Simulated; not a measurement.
# The cost of calculations on RbNb6S8

The system is a crystal of composition RbNb6S8. A run at the r²SCAN level (15 atoms, 4×4×10 k mesh) took 2.4 min, on 1 thread of an Arm Neoverse V2.

Cell: 15 atoms, space group P-3, edges of 9.790, 9.790 and 3.409 Å, angles of 90°, 90° and 120°, 18.87 Å³ per atom. Single points with forces and stress, computed with an electronic-structure code. Settings: no spin polarisation. Hardware for each run: 1 thread of an Arm Neoverse V2.

| Method | Basis | k mesh | Gap (eV) | Pressure (GPa) | Largest force (eV/Å) | Wall time | Notes |
| --- | --- | --- | --- | --- | --- | --- | --- |
| PBE | PAW, 420 eV | 3×3×6 | none | −1.2 | 0.162 | 19 s |  |
| r²SCAN | PAW, 500 eV | 4×4×10 | none | −1.8 | 0.176 | 2.4 min | also populations and field gradients |

No cost ratio is given, since the runs differ in settings.

The r²SCAN run was launched with `dft run input.yaml --threads 1 --pin off --max-ram 3072MiB --backend cpu --events-out ev --progress --plain --runs-dir out`.

Each time is the wall time of a single run on a host shared with other jobs, which makes it rough. The times of the program are those of a development build of December 2026. The results hold for the settings shown, and need not be converged.
